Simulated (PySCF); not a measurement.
# How long does B3LYP take for C4H7FO?

C4H7FO (SMILES COC=CCF) has 13 atoms, and is taken here as neutral and with spin multiplicity 1. A run at the B3LYP/def2-SVP level (119 basis functions) took 4.9 s in PySCF, on 1 thread of an Arm Neoverse V1. Every run below took under a minute.

Neighbour distances: C–F 1.37 Å, C–O 1.34 to 1.40 Å, C–C 1.34 to 1.49 Å, C–H 1.09 to 1.11 Å. NMR calculation, computed with PySCF 2.14.0 (with in-house routines). Settings: pcSseg-1 (137 functions); density fitting. B97-2 took 13 s on 1 thread of an Arm Neoverse V1. Result: mean C shielding 87.9 ppm, mean H shielding 26.90 ppm, HOMO–LUMO gap 7.18 eV.

The geometry is the same as above. Single point, run with PySCF 2.14.0 (with in-house routines). Settings: def2-SVP (119 functions); density fitting. B3LYP took 4.9 s on 1 thread of an Arm Neoverse V1. Result: energy −331.41358 hartree, HOMO–LUMO gap 7.08 eV, dipole 2.52 D.

Times are wall-clock times, each measured once on a shared host, where other jobs can slow it. The results hold for the settings shown, and need not be converged.
